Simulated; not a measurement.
# C2H6ClFSi: results and run times by method

C2H6ClFSi (SMILES CC(F)([SiH3])Cl) has 11 atoms, and is taken here as neutral and with spin multiplicity 1. A run at the CCSD(T)/def2-TZVPP level (261 basis functions) needed 3.2 min, on 4 threads of an Arm Neoverse V2. Every run below took under five minutes.

Neighbour distances include: C–Cl 1.80 Å, Si–C 1.91 Å, C–F 1.38 Å, C–C 1.50 Å. Single points, computed with an electronic-structure code. Hardware for each run: 4 threads of an Arm Neoverse V2.

| Method | Basis | Energy (hartree) | Correlation energy (hartree) | HOMO–LUMO gap (eV) | Dipole (D) | Wall time | Notes |
| --- | --- | --- | --- | --- | --- | --- | --- |
| LDA | def2-TZVPP (261 functions) | −925.40906 | – | 5.85 | – | 1.4 s |  |
| revPBE-D4 | def2-TZVPP (261 functions) | −929.26926 | – | 6.00 | – | 2.3 s |  |
| B97M-V | def2-TZVPP (261 functions) | −929.21806 | – | 6.58 | – | 10 s |  |
| r²SCAN-D4 | def2-TZVPP (261 functions) | −929.30216 | – | 6.54 | 2.00 | 6.0 s | also forces |
| CAM-B3LYP-D4 | def2-TZVPP (261 functions) | −929.40662 | – | 10.72 | – | 4.0 s |  |
| HSE06-D4 | def2-TZVPP (261 functions) | −928.96322 | – | 7.51 | – | 3.8 s |  |
| PBE0-D4 | def2-TZVPP (261 functions) | −928.98710 | – | 8.29 | – | 3.5 s |  |
| PBE-QIDH | def2-TZVPP (261 functions) | −928.78861 | – | – | – | 6.5 s | 13 frozen orbitals |
| MP2 | def2-QZVPP (491 functions) | −928.20236 | −0.98698 | – | – | 25 s | 13 frozen orbitals |
| RPA@PBE | def2-TZVPP (261 functions) | −928.63460 | −1.51487 | – | – | 6.0 s | 13 frozen orbitals |
| CCSD(T) | def2-TZVPP (261 functions) | −928.18739 | −1.00172 | – | – | 3.2 min | 13 frozen orbitals |

On like hardware and at like settings, PBE-QIDH/def2-TZVPP took about 4.5 times as long as LDA/def2-TZVPP, RPA@PBE/def2-TZVPP about 4.1 times and CCSD(T)/def2-TZVPP about 130 times. No ratio to LDA/def2-TZVPP is drawn for r²SCAN-D4/def2-TZVPP or MP2/def2-QZVPP, since the runs differ in settings.

The CCSD(T)/def2-TZVPP run was launched with `dft run in.yaml --threads 4 --pin off --events-out ev --progress --plain --max-ram 10444MiB`.

Each time is the wall time of a single run on a shared host, where other jobs can slow it. The program was a development build of December 2026, and later builds may differ in speed. Unless noted, its times include a search for a lower state from other starts. Results belong to these settings; their convergence is not shown here.
